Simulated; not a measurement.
# Mg3Si4H2O12 at 3 levels of theory: results, times and hardware

The system is a periodic cell of composition Mg3Si4H2O12. A relaxation of cell and atoms at the r²SCAN level (21 atoms, 6×6×4 k mesh) finished in 3.7 min, on 8 threads of an Arm Neoverse V1.

Starting cell: 21 atoms, space group P-1, edges of 5.304, 5.303 and 9.480 Å, angles of 84.8°, 80.5° and 60.1°, 10.86 Å³ per atom. Relaxations of cell and atoms, computed with an electronic-structure code. Settings: a 6×6×4 k mesh; no spin polarisation. Hardware for each run: 8 threads of an Arm Neoverse V1.

| Method | Basis | Relaxed volume (Å³/atom) | Gap (eV) | Wall time |
| --- | --- | --- | --- | --- |
| LDA | PAW, 420 eV | 10.36 | 5.29 | 3.0 min |
| PBE | PAW, 420 eV | 11.98 | 5.16 | 7.0 min |
| r²SCAN | PAW, 500 eV | 10.91 | 6.13 | 3.7 min |

No ratio to PBE is drawn for r²SCAN, since the runs differ in settings.

The r²SCAN run was launched with `dft run input.yaml --threads 8 --pin off --max-ram 22528MiB --backend cpu --events-out ev --progress --plain --runs-dir out`.

Each time is the wall time of a single run on a shared host, where other jobs can slow it. The times of the program are those of a development build of December 2026. Gaps are read on the k mesh, which can miss the band edges. Results belong to these settings; their convergence is not shown here.
